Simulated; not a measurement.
# Timings for CH2MgSi: PBE, CCSD(T) and more

CH2MgSi has 5 atoms, and is taken here as neutral and with spin multiplicity 1. A run at the CCSD(T)/def2-TZVPP level (133 basis functions) needed 12 s, on 2 threads of an Arm Neoverse V1. Every run below took under a minute.

Neighbour distances: Si–C 1.65 Å, Mg–C 2.03 Å, Si–H 1.49 Å, Mg–H 1.70 Å. Single points, computed with an electronic-structure code. Settings: def2-TZVPP (133 functions). Each run used 2 threads of an Arm Neoverse V1.

| Method | Energy (hartree) | Correlation energy (hartree) | HOMO–LUMO gap (eV) | Wall time | Notes |
| --- | --- | --- | --- | --- | --- |
| PBE-D4 | −528.42725 | – | – | 1.1 s |  |
| r²SCAN-D4 | −528.66854 | – | – | 2.5 s |  |
| B3LYP-D4 | −528.79740 | – | – | 1.4 s |  |
| PBE0-D4 | −528.46520 | – | 4.13 | 1.4 s |  |
| ωB97M-V | −528.69217 | – | – | 6.0 s |  |
| CCSD(T) | −527.95991 | −0.53342 | – | 12 s | 7 frozen orbitals |

On like hardware and at like settings, r²SCAN-D4 took about 2.3 times as long as PBE-D4, ωB97M-V about 5.7 times and CCSD(T) about 11 times.

The CCSD(T) run was launched with `dft run in.yaml --threads 2 --pin off --events-out ev --progress --plain --max-ram 4352MiB`.

Times are wall-clock times, each measured once on a host shared with other jobs, which makes it rough. The program was a development build of December 2026, and later builds may differ in speed. Unless noted, its times include a search for a lower state from other starts. The results hold for the settings shown, and need not be converged.
